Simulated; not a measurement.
# Sn2GeH6: results and run times by method

Sn2GeH6 (SMILES [SnH][GeH2][SnH3]) has 9 atoms, and is taken here as neutral and with spin multiplicity 1. A run at the r²SCAN-D4/def2-SVP level (114 basis functions) needed 1.4 s, on 2 threads of an Intel Xeon 6975P-C (Granite Rapids). Every run below took under ten seconds.

Neighbour distances: Sn–Ge 2.62 Å, Sn–H 1.67 to 1.80 Å, Ge–H 1.52 to 1.54 Å. Single points, run with an electronic-structure code. Hardware for each run: 2 threads of an Intel Xeon 6975P-C (Granite Rapids).

| Method | Basis | Energy (hartree) | HOMO–LUMO gap (eV) | Wall time | Notes |
| --- | --- | --- | --- | --- | --- |
| r²SCAN-D4 | def2-SVP (114 functions) | −2509.05216 | 2.04 | 1.4 s | no search from other starts; core potential |
| HF | STO-3G (78 functions) | −13981.84650 | – | 0.84 s |  |

No ratio is drawn from the two times, since the runs differ in settings.

The r²SCAN-D4/def2-SVP run was launched with `dft run input.yaml --threads 2 --pin off --max-ram 4350MiB --events-out events.jsonl --progress --plain --runs-dir runs`.

Times are wall-clock times, each measured once on a shared host, where other jobs can slow it. The times of the program are those of a development build of December 2026. Unless noted, its times include a search for a lower state from other starts. The results hold for the settings shown, and need not be converged.
